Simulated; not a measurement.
# The cost of calculations on C2H4OS

C2H4OS (SMILES O=S1CC1) has 8 atoms, and is taken here as neutral and with spin multiplicity 1. A run at the CCSD(T)/def2-QZVPP level (361 basis functions) needed 11 s, on one NVIDIA H100 GPU and 2 threads of an AMD EPYC 7R13 (Zen 3).

Neighbour distances: S–O 1.48 Å, C–S 1.81 Å, C–C 1.49 Å, C–H 1.08 Å. Single points, computed with an electronic-structure code.

| Method | Basis | Energy (hartree) | Correlation energy (hartree) | HOMO–LUMO gap (eV) | Dipole (D) | Wall time | Hardware | Notes |
| --- | --- | --- | --- | --- | --- | --- | --- | --- |
| LDA | def2-TZVPP (191 functions) | −549.42763 | – | 5.32 | – | 1.4 s | 2 threads, AMD EPYC 7R13 (Zen 3) |  |
| BLYP-D4 | def2-TZVPP (191 functions) | −552.01982 | – | 5.29 | – | 2.1 s | 2 threads, AMD EPYC 7R13 (Zen 3) |  |
| B97M-V | def2-TZVPP (191 functions) | −551.93649 | – | 5.87 | – | 6.5 s | 2 threads, AMD EPYC 7R13 (Zen 3) |  |
| r²SCAN-D4 | def2-TZVPP (191 functions) | −551.95096 | – | 5.80 | 3.60 | 4.5 s | 2 threads, AMD EPYC 7R13 (Zen 3) | also forces |
| HSE06-D4 | def2-TZVPP (191 functions) | −551.73374 | – | 6.82 | – | 3.3 s | 2 threads, AMD EPYC 7R13 (Zen 3) |  |
| PBE0-D4 | def2-TZVPP (191 functions) | −551.74927 | – | 7.60 | – | 2.5 s | 2 threads, AMD EPYC 7R13 (Zen 3) |  |
| r²SCANh-D4 | def2-TZVPP (191 functions) | −551.93878 | – | 6.64 | – | 4.8 s | 2 threads, AMD EPYC 7R13 (Zen 3) |  |
| B2PLYP | def2-TZVPP (191 functions) | −551.80707 | – | – | – | 5.5 s | 2 threads, AMD EPYC 7R13 (Zen 3) | 8 frozen orbitals |
| RPA@PBE | def2-TZVPP (191 functions) | −551.61887 | −1.21223 | – | – | 5.0 s | 2 threads, AMD EPYC 7R13 (Zen 3) | 8 frozen orbitals |
| CCSD(T) | def2-TZVPP (191 functions) | −551.27686 | −0.81772 | – | – | 2.7 s | 1 × NVIDIA H100 + 2 threads, AMD EPYC 7R13 (Zen 3) | 8 frozen orbitals |
| CCSD(T) | def2-QZVPP (361 functions) | −551.34976 | −0.87064 | – | – | 11 s | 1 × NVIDIA H100 + 2 threads, AMD EPYC 7R13 (Zen 3) | 8 frozen orbitals |

No ratio to LDA/def2-TZVPP is drawn for the higher levels, because of different hardware or settings or possibly different loads on the hosts.

Neighbour distances at the start: S–O 1.51 Å, C–S 1.88 Å, C–C 1.49 Å, C–H 1.10 Å. Geometry optimisations, computed with an electronic-structure code.

| Method | Basis | Energy (hartree) | Dipole (D) | Wall time | Hardware | Notes |
| --- | --- | --- | --- | --- | --- | --- |
| PBE-D4 | def2-SVP (80 functions) | −551.37389 | 3.36 | 5.0 s | 2 threads, Arm Neoverse V1 |  |
| r²SCAN-D4 | def2-TZVPP (191 functions) | −551.95117 | 3.63 | 37 s | 4 threads, Intel Xeon at 2.5 GHz (Skylake/Cascade Lake) |  |
| PBE0-D4 | def2-TZVPP (191 functions) | −551.74928 | 3.71 | 17 s | 4 threads, Intel Xeon at 2.6 GHz (Ice Lake) |  |
| B2PLYP | def2-TZVPP (191 functions) | −551.80736 | – | 4.0 min | 4 threads, Intel Xeon at 2.5 GHz (Skylake/Cascade Lake) | 8 frozen orbitals |

No ratio to PBE-D4/def2-SVP is drawn for r²SCAN-D4/def2-TZVPP, PBE0-D4/def2-TZVPP or B2PLYP/def2-TZVPP, since the runs differ in hardware and settings.

Neighbour distances at the start: S–O 1.48 Å, C–S 1.81 Å, C–C 1.49 Å, C–H 1.08 Å. Geometry optimisation, run with an electronic-structure code. Settings: def2-TZVPP (191 functions). MP2 (8 frozen orbitals) took 63 s on 2 threads of an Arm Neoverse V1. Result: energy −551.21681 hartree, correlation energy −0.75810 hartree.

The CCSD(T)/def2-QZVPP run was launched with `dft run in.yaml --threads 2 --pin off --events-out ev --progress --plain --max-ram 22528MiB --backend cuda --devices 0, --max-vram 18GiB`.

Times are wall-clock times, each measured once on a host shared with other jobs, which makes it rough. Other jobs may have used the GPU too. The times of the program are those of a development build of December 2026. Unless noted, its times include a search for a lower state from other starts. The results hold for the settings shown, and need not be converged.
